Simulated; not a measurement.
# The cost of calculations on C6H9NO

C6H9NO (SMILES C=C(O)NC1C2CC21) has 17 atoms, and is taken here as neutral and with spin multiplicity 1. A run at the r²SCAN-D4/def2-SVP level (157 basis functions) took 3.3 s, on 2 threads of an Intel Xeon at 2.7 GHz. Every run below took under ten seconds.

Neighbour distances include: C–O 1.37 Å, C–N 1.38 to 1.43 Å, C–C 1.33 to 1.50 Å, O–H 0.96 Å. Single points, computed with an electronic-structure code. Each run used 2 threads of an Intel Xeon at 2.7 GHz.

| Method | Basis | Energy (hartree) | HOMO–LUMO gap (eV) | Wall time | Notes |
| --- | --- | --- | --- | --- | --- |
| r²SCAN-D4 | def2-SVP (157 functions) | −363.45509 | 5.84 | 3.3 s | no search from other starts |
| HF | STO-3G (49 functions) | −357.09677 | – | 0.51 s |  |

No cost ratio is given, since the runs differ in settings.

The r²SCAN-D4/def2-SVP run was launched with `dft run input.yaml --threads 2 --pin off --max-ram 5220MiB --events-out events.jsonl --progress --plain --runs-dir runs`.

Times are wall-clock times, each measured once on a host shared with other jobs, which makes it rough. The times of the program are those of a development build of December 2026. Unless noted, its times include a search for a lower state from other starts. Results belong to these settings; their convergence is not shown here.
